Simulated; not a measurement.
The cost of calculations on C4H5BrOSi

C4H5BrOSi (SMILES [SiH3]c1cc(Br)co1) has 12 atoms, and is taken here as neutral and with spin multiplicity 1. A run at the CCSD(T)/def2-SVP level (145 basis functions) needed 92 s, on 2 threads of an Intel Xeon at 2.5 GHz (Skylake/Cascade Lake). Every run below took under five minutes.

Neighbour distances include: C–Br 1.88 Å, Si–C 1.88 Å, C–O 1.36 to 1.38 Å, C–C 1.38 to 1.43 Å. Single points, computed with an electronic-structure code. Each run used 2 threads of an Intel Xeon at 2.5 GHz (Skylake/Cascade Lake).

Method   Basis                       Energy (hartree)  Correlation energy (hartree)  Wall time  Notes
MP2      def2-TZVPP (315 functions)  −3091.91124       −1.26320                      42 s       19 frozen orbitals
CCSD(T)  def2-SVP (145 functions)    −3091.08244       −1.11298                      92 s       19 frozen orbitals

No ratio is drawn from the two times, since the runs differ in settings.

Another geometry was used too. Neighbour distances include: C–Br 1.88 Å, Si–C 1.88 Å, C–O 1.34 to 1.36 Å, C–C 1.36 to 1.41 Å. Single point, computed with an electronic-structure code. Settings: def2-SVP (145 functions); no search from other starts. r²SCAN-D4 took 5.1 s on 2 threads of an Intel Xeon at 2.5 GHz (Skylake/Cascade Lake). Result: energy −3093.53690 hartree, HOMO–LUMO gap 4.75 eV.

The CCSD(T)/def2-SVP run was launched with:
    dft run input.yaml --threads 2 --pin off --max-ram 5220MiB --events-out events.jsonl --progress --plain --runs-dir runs

Times are wall-clock times, each measured once on a shared host, where other jobs can slow it. The times of the program are those of a development build of December 2026. Unless noted, its times include a search for a lower state from other starts. Results belong to these settings; their convergence is not shown here.
